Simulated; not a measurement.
# CH4BGe at 2 levels of theory: results, times and hardware

CH4BGe has 7 atoms, and is taken here with a charge of +1 and with spin multiplicity 1. A run at the CCSD(T)/def2-TZVP level (134 basis functions) finished in 20 s, on 2 threads of an Intel Xeon at 2.5 GHz (Skylake/Cascade Lake). Every run below took under a minute.

Neighbour distances include: Ge–C 2.00 Å, B–Ge 2.30 Å, B–C 1.49 Å, C–H 1.09 to 1.12 Å. Single points, run with an electronic-structure code. Each run used 2 threads of an Intel Xeon at 2.5 GHz (Skylake/Cascade Lake).
- PBE0 (def2-TZVPD, 164 functions; also forces): 7.5 s; energy −2141.70403 hartree, HOMO–LUMO gap 4.79 eV
- CCSD(T) (def2-TZVP, 134 functions; 11 frozen orbitals): 20 s; energy −2140.47932 hartree, correlation energy −0.52267 hartree

No ratio is drawn from the two times, since the runs differ in settings.

The CCSD(T)/def2-TZVP run was launched with `dft run input.yaml --threads 2 --pin off --max-ram 4350MiB --events-out events.jsonl --progress --plain --runs-dir runs`.

Each time is the wall time of a single run on a shared host, where other jobs can slow it. The program was a development build of December 2026, and later builds may differ in speed. Unless noted, its times include a search for a lower state from other starts. The results hold for the settings shown, and need not be converged.
